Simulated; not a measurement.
# How long does CCSD(T) take for H2SeS?

H2SeS has 4 atoms, and is taken here as neutral and with spin multiplicity 1. A run at the CCSD(T)/def2-TZVPP level (118 basis functions) finished in 6.0 s, on 2 threads of an Intel Xeon 6975P-C (Granite Rapids). Every run below took under ten seconds.

Neighbour distances: Se–S 2.14 Å, S–H 1.36 Å. Single points, run with an electronic-structure code. Settings: def2-TZVPP (118 functions). Hardware for each run: 2 threads of an Intel Xeon 6975P-C (Granite Rapids).
- PBE-D4: 0.85 s; energy −2800.39938 hartree
- r²SCAN-D4: 1.3 s; energy −2800.88814 hartree
- B3LYP-D4: 0.95 s; energy −2800.98742 hartree
- PBE0-D4: 0.90 s; energy −2800.50585 hartree, HOMO–LUMO gap 4.89 eV
- ωB97M-V: 3.2 s; energy −2800.76249 hartree
- CCSD(T) (14 frozen orbitals): 6.0 s; energy −2799.01379 hartree, correlation energy −0.49880 hartree

At the same numerical settings on the same kind of machine, ωB97M-V took about 2.5 times as long as r²SCAN-D4, and CCSD(T) about 4.6 times. No ratio to r²SCAN-D4 is drawn for B3LYP-D4 or PBE0-D4, because of a very short run.

The CCSD(T) run was launched with `dft run in.yaml --threads 2 --pin off --events-out ev --progress --plain --max-ram 4352MiB`.

Each time is the wall time of a single run on a host shared with other jobs, which makes it rough. The times of the program are those of a development build of December 2026. Unless noted, its times include a search for a lower state from other starts. Results belong to these settings; their convergence is not shown here.
